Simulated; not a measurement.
C2H3Cl2In: results and run times by method

C2H3Cl2In has 8 atoms, and is taken here with a charge of −1 and with spin multiplicity 2. A run at the PBE0-D4/def2-TZVPD level (249 basis functions) needed 33 s, on 2 threads of an AMD EPYC 7R13 (Zen 3). Every run below took under five minutes.

Neighbour distances: In–Cl 2.34 to 2.35 Å, In–C 2.13 Å, C–C 1.34 Å, C–H 1.10 Å. Single points, run with an electronic-structure code. Settings: def2-TZVPD (249 functions); unrestricted; no search from other starts; core potential. Hardware for each run: 2 threads of an AMD EPYC 7R13 (Zen 3).

Method   Energy (hartree)  Wall time  Notes
PBE-D4   −1188.23508       16 s       started from an earlier run
PBE0-D4  −1188.31290       33 s
ωB97X-V  −1188.51758       2.5 min    started from an earlier run

No ratio to PBE-D4 is drawn for PBE0-D4 or ωB97X-V, because of different settings or a start from an earlier run. The highest filled level lies above zero in at least one run, where the extra charge is then held only by the finite basis.

The PBE0-D4 run was launched with:
    dft run in.yaml --threads 2 --pin off --events-out ev --progress --plain --max-ram 20480MiB --backend cpu

Times are wall-clock times, each measured once on a shared host, where other jobs can slow it. The times of the program are those of a development build of December 2026. The results hold for the settings shown, and need not be converged.
